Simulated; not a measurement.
# CBr2F2: results and run times by method

CBr2F2 (SMILES F[Br+][C-](F)Br) has 5 atoms, and is taken here as neutral and with spin multiplicity 1. A run at the r²SCAN-D4/def2-SVP level (106 basis functions) needed 1.9 s, on 2 threads of an Arm Neoverse V1. Every run below took under ten seconds.

Neighbour distances: Br–F 2.10 Å, C–Br 1.76 to 1.85 Å, C–F 1.32 Å. Single points, computed with an electronic-structure code. Hardware for each run: 2 threads of an Arm Neoverse V1.
- r²SCAN-D4 (def2-SVP, 106 functions; no search from other starts): 1.9 s; energy −5385.01340 hartree
- HF (STO-3G, 51 functions): 0.40 s; energy −5322.50913 hartree

No ratio is drawn from the two times, since the runs differ in settings.

The r²SCAN-D4/def2-SVP run was launched with `dft run input.yaml --threads 2 --pin off --max-ram 4350MiB --events-out events.jsonl --progress --plain --runs-dir runs`.

Each time is the wall time of a single run on a shared host, where other jobs can slow it. The times of the program are those of a development build of December 2026. Unless noted, its times include a search for a lower state from other starts. Results belong to these settings; their convergence is not shown here.
